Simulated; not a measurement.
Timings for Be7O7: PBE, PBE0 and more

Be7O7 has 14 atoms, and is taken here with a charge of −1 and with spin multiplicity 2. A run at the PBE0-D4/def2-SVP level (161 basis functions) took 6.0 s, on 4 threads of an Arm Neoverse V2. Every run below took under ten seconds.

Neighbour distances: Be–O 1.43 Å. Single points, computed with an electronic-structure code. Settings: def2-SVP (161 functions); unrestricted; no search from other starts. Hardware for each run: 4 threads of an Arm Neoverse V2.

Method        Energy (hartree)  Wall time  Notes
PBE-D4        −629.44221        4.6 s      started from an earlier run
CAM-B3LYP-D4  −629.97854        6.5 s      started from an earlier run
PBE0-D4       −629.44829        6.0 s

No ratio to PBE-D4 is drawn for CAM-B3LYP-D4 or PBE0-D4, because of different settings or a start from an earlier run. The highest filled level lies above zero in at least one run, where the extra charge is then held only by the finite basis.

The PBE0-D4 run was launched with:
    dft run in.yaml --threads 4 --pin off --events-out ev --progress --plain --max-ram 4787MiB

Each time is the wall time of a single run on a shared host, where other jobs can slow it. The times of the program are those of a development build of December 2026. Results belong to these settings; their convergence is not shown here.
